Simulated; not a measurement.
# C4H5BrF2: results and run times by method

C4H5BrF2 (SMILES FC=CCC(F)Br) has 12 atoms, and is taken here as neutral and with spin multiplicity 1. A run at the r²SCAN-D4/def2-SVP level (141 basis functions) needed 2.4 s, on 4 threads of an Arm Neoverse V1. Every run below took under ten seconds.

Neighbour distances: C–Br 1.97 Å, C–F 1.34 to 1.35 Å, C–C 1.32 to 1.52 Å, C–H 1.08 to 1.10 Å. Single points, run with an electronic-structure code. Each run used 4 threads of an Arm Neoverse V1.

| Method | Basis | Energy (hartree) | Wall time | Notes |
| --- | --- | --- | --- | --- |
| r²SCAN-D4 | def2-SVP (141 functions) | −2928.47787 | 2.4 s | no search from other starts |
| HF | STO-3G (53 functions) | −2893.23493 | 0.24 s |  |

No ratio is drawn from the two times, since the runs differ in settings.

The r²SCAN-D4/def2-SVP run was launched with `dft run input.yaml --threads 4 --pin off --max-ram 7830MiB --events-out events.jsonl --progress --plain --runs-dir runs`.

Each time is the wall time of a single run on a host shared with other jobs, which makes it rough. The program was a development build of December 2026, and later builds may differ in speed. Unless noted, its times include a search for a lower state from other starts. Results belong to these settings; their convergence is not shown here.
